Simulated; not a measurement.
What PBE and CCSDT(Q) cost for GeSiHO

GeSiHO has 4 atoms, and is taken here as neutral and with spin multiplicity 4, which need not be its ground state. A run at the CCSDT(Q)/cc-pVDZ level (64 basis functions) needed 4.4 min, on 1 thread of an Arm Neoverse V1. Every run below took under five minutes.

Neighbour distances: Ge–Si 2.35 Å, Ge–O 2.10 Å, Si–O 1.80 Å, O–H 0.96 Å. Single points, run with an electronic-structure code. Settings: unrestricted. Each one ran with 1 thread of an Arm Neoverse V1.

Method    Basis                   Energy (hartree)  Correlation energy (hartree)  Dipole (D)  Wall time  Notes
PBE       cc-pVDZ (64 functions)  −2441.65781       –                             –           4.0 s
r²SCAN    cc-pVDZ (64 functions)  −2442.12019       –                             1.89        11 s       also forces
HF        cc-pVDZ (64 functions)  −2439.64390       –                             –           4.2 s
B3LYP     cc-pVDZ (64 functions)  −2442.25506       –                             –           5.5 s
HSE06     cc-pVDZ (64 functions)  −2441.72497       –                             –           6.5 s
r²SCANh   cc-pVDZ (64 functions)  −2442.10650       –                             –           13 s
B2PLYP    cc-pVDZ (64 functions)  −2441.58596       –                             –           7.0 s      20 frozen orbitals
RPA@PBE   cc-pVDZ (64 functions)  −2440.13110       −0.52631                      –           7.0 s      20 frozen orbitals
CCSD(T)   cc-pVDZ (64 functions)  −2439.99368       −0.34978                      –           24 s       20 frozen orbitals; also forces
CCSDT     STO-3G (33 functions)   −2411.74353       −0.10337                      –           6.5 s      20 frozen orbitals; also forces
CCSDT(Q)  cc-pVDZ (64 functions)  −2439.99599       −0.35208                      –           4.4 min    20 frozen orbitals

No ratio to PBE/cc-pVDZ is drawn for the higher levels, because of different settings or searches for a lower state. CCSDT(Q)/cc-pVDZ lies 2.31 millihartree below CCSD(T)/cc-pVDZ.

The CCSDT(Q)/cc-pVDZ run was launched with:
    dft run in.yaml --threads 1 --pin off --events-out ev --progress --plain --max-ram 2393MiB

Times are wall-clock times, each measured once on a shared host, where other jobs can slow it. The program was a development build of December 2026, and later builds may differ in speed. Unless noted, its times include a search for a lower state from other starts. The results hold for the settings shown, and need not be converged.
